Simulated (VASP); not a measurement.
# The cost of calculations on Sr7Ti7NbO24

The system is a supercell of composition Sr7Ti7NbO24 with a charge of −1 per cell. A run at the r²SCAN level (39 atoms, 1×1×1 shifted k mesh) took 55 min in VASP, with 1 MPI rank on a virtual AMD Turin.

Cell: 39 atoms, edges of 7.783 Å, angles of 90°, 12.09 Å³ per atom. Single points with forces and stress, computed with VASP 6.6.1. Settings: a 1×1×1 shifted k mesh; no spin polarisation; symmetry off. Each one ran with 1 MPI rank on a virtual AMD Turin.

| Method | Basis | Largest force (eV/Å) | Wall time |
| --- | --- | --- | --- |
| PBEsol | PAW (Nb_sv, O, Sr_sv, Ti_sv), 520 eV | 0.165 | 21 min |
| r²SCAN | PAW (Nb_sv, O, Sr_sv, Ti_sv), 580 eV | 0.211 | 55 min |

No cost ratio is given, since the runs differ in settings. The time of r²SCAN includes a first step with PBE, which took 16 min. A busy host probably lengthened the runs of PBEsol and r²SCAN.

Each step of the r²SCAN run was launched with `mpirun -np 1 vasp_std > vasp.out`.

Times are wall-clock times, each measured once on a host shared with other jobs, which makes it rough. The 1×1×1 mesh is coarse, and a denser one would cost more. The results hold for the settings shown, and need not be converged.
